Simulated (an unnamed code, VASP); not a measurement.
# C3H3Cl at 7 levels of theory: results, times and hardware

The system is C3H3Cl in a periodic box. A run at the HSE06-D3(BJ) level (7 atoms, 1×1×1 k mesh) needed 6.3 s in the unnamed code, on one NVIDIA H100 GPU and 2 threads of an AMD EPYC 7R13 (Zen 3).

Cell: 7 atoms, edges of 14.544, 15.044 and 15.544 Å, angles of 90°. Single points, computed with the unnamed code. Settings: a 1×1×1 k mesh; no spin polarisation. Each one ran with one NVIDIA H100 GPU and 2 threads of an AMD EPYC 7R13 (Zen 3).

| Method | Basis | Gap (eV) | Largest force (eV/Å) | Wall time | Notes |
| --- | --- | --- | --- | --- | --- |
| PBE | PAW, 420 eV | 5.19 | 0.014 | 3.5 s | also forces |
| PBEsol | PAW, 420 eV | 5.16 | 0.335 | 3.1 s | also forces |
| r²SCAN | PAW, 500 eV | 5.68 | 0.707 | 6.8 s | also forces |
| HSE06-D3(BJ) | PAW, 420 eV | 6.66 | – | 6.3 s |  |

No ratio to PBE is drawn for r²SCAN or HSE06-D3(BJ), since the runs differ in settings. The gap is 1.47 eV wider with HSE06-D3(BJ) than with PBE.

The starting cell is the same as above. Relaxations of the atoms, run with the unnamed code. Settings: a 1×1×1 k mesh; no spin polarisation. Hardware for each run: one NVIDIA H100 GPU and 2 threads of an AMD EPYC 7R13 (Zen 3).

| Method | Basis | Gap (eV) | Wall time |
| --- | --- | --- | --- |
| RPBE | PAW, 420 eV | 5.14 | 5.5 s |
| r²SCAN+rVV10 | PAW, 500 eV | 5.76 | 32 s |

No ratio is drawn from the two times, since the runs differ in settings.

The cell is the same as at the start above. Single points with forces and stress, computed with VASP 6.6.1. Settings: a 1×1×1 k mesh; no spin polarisation. Each one ran with 1 MPI rank on an Intel Xeon.

| Method | Basis | Gap (eV) | Largest force (eV/Å) |
| --- | --- | --- | --- |
| PBE-D3(BJ) | PAW (C, Cl, H), 520 eV | 5.21 | 0.104 |
| r²SCAN | PAW (C, Cl, H), 580 eV | 5.69 | 0.551 |
| HSE06-D3(BJ) | PAW (C, Cl, H), 520 eV | 6.68 | 0.943 |

From PBE-D3(BJ) to HSE06-D3(BJ) the gap goes from 5.21 to 6.68 eV.

Each step of the HSE06-D3(BJ) (VASP) run was launched with `mpirun -np 1 vasp_gam > vasp.out`.

Times are wall-clock times, each measured once on a shared host, where other jobs can slow it. Other jobs may have used the GPU too. The unnamed code was a development build of December 2026, and later builds may differ in speed. Gaps lie between the cell's highest filled and lowest empty level on the k mesh. Results belong to these settings; their convergence is not shown here.
